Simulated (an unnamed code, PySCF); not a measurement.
# How long does CCSD(T) take for C5H10?

C5H10 (SMILES CC1CC1C) has 15 atoms, and is taken here as neutral and with spin multiplicity 1. A run at the CCSD(T)/def2-TZVPP level (295 basis functions) took 20 min in the unnamed code, on 4 threads of an Arm Neoverse N1.

Neighbour distances: C–C 1.50 Å, C–H 1.08 to 1.09 Å. Single points, computed with the unnamed code. Each run used 4 threads of an Arm Neoverse N1.

| Method | Basis | Energy (hartree) | Correlation energy (hartree) | HOMO–LUMO gap (eV) | Dipole (D) | Wall time | Notes |
| --- | --- | --- | --- | --- | --- | --- | --- |
| PBE-D4 | def2-TZVPP (295 functions) | −196.32673 | – | 7.10 | 0.13 | 5.0 s | also forces |
| r²SCAN-D4 | def2-TZVPP (295 functions) | −196.47511 | – | 8.17 | 0.13 | 9.0 s | also forces |
| B3LYP-D4 | def2-TZVPP (295 functions) | −196.62405 | – | 8.60 | 0.12 | 9.0 s | also forces |
| PBE0-D4 | def2-TZVPP (295 functions) | −196.36366 | – | 9.14 | – | 5.5 s |  |
| ωB97X-V | def2-TZVPP (295 functions) | −196.54661 | – | 13.34 | – | 14 s |  |
| B2PLYP | def2-TZVPP (295 functions) | −196.40495 | – | – | – | 11 s | 5 frozen orbitals |
| MP2 | def2-QZVPP (585 functions) | −196.13338 | −0.91844 | – | – | 56 s | 5 frozen orbitals |
| CCSD(T) | def2-TZVPP (295 functions) | −196.15826 | −0.95246 | – | – | 20 min | 5 frozen orbitals |

With matching settings and hardware, r²SCAN-D4/def2-TZVPP took about 1.8 times as long as PBE-D4/def2-TZVPP, and B3LYP-D4/def2-TZVPP about 1.8 times. No ratio to PBE-D4/def2-TZVPP is drawn for the other higher levels, since the runs differ in settings.

Another geometry was used too. Neighbour distances: C–C 1.50 to 1.51 Å, C–H 1.08 to 1.09 Å. NMR calculations, computed with PySCF 2.14.0 (with in-house routines). Settings: pcSseg-1 (135 functions); density fitting. Hardware for each run: 1 thread of an Arm Neoverse V2.

| Method | Mean C shielding (ppm) | Mean H shielding (ppm) | HOMO–LUMO gap (eV) | Notes |
| --- | --- | --- | --- | --- |
| PW91 | 165.8 | 30.80 | 7.03 |  |
| PBE0 | 172.5 | 30.90 | 9.23 | also field gradients |

The CCSD(T)/def2-TZVPP run was launched with `dft run in.yaml --threads 4 --pin off --events-out ev --progress --plain --max-ram 10444MiB`.

Times are wall-clock times, each measured once on a shared host, where other jobs can slow it. The times of the unnamed code are those of a development build of December 2026. Unless noted, its times include a search for a lower state from other starts. Results belong to these settings; their convergence is not shown here.
